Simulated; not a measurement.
How long does r²SCAN take for RuAl2?

The system is a crystal of composition RuAl2. A relaxation of cell and atoms at the r²SCAN level (6 atoms, 10×10×10 k mesh) took 2.1 min, on 2 threads of an Arm Neoverse V2.

Starting cell: 6 atoms, space group Fddd, edges of 5.977, 5.013 and 4.672 Å, angles of 76.1°, 54.5° and 49.4°, 14.05 Å³ per atom. Relaxations of cell and atoms, run with an electronic-structure code. Settings: a 10×10×10 k mesh; no spin polarisation. Each run used 2 threads of an Arm Neoverse V2.

Method      Basis        Relaxed volume (Å³/atom)  Gap (eV)  Wall time
PBE-D3(BJ)  PAW, 420 eV  13.60                     0.10      62 s
PBEsol      PAW, 420 eV  13.70                     0.08      52 s
r²SCAN      PAW, 500 eV  13.74                     0.17      2.1 min

No ratio to PBE-D3(BJ) is drawn for r²SCAN, since the runs differ in settings.

The r²SCAN run was launched with:
    dft run input.yaml --threads 2 --pin off --max-ram 5120MiB --backend cpu --events-out ev --progress --plain --runs-dir out

Times are wall-clock times, each measured once on a shared host, where other jobs can slow it. The times of the program are those of a development build of December 2026. Gaps are read on the k mesh, which can miss the band edges. The results hold for the settings shown, and need not be converged.
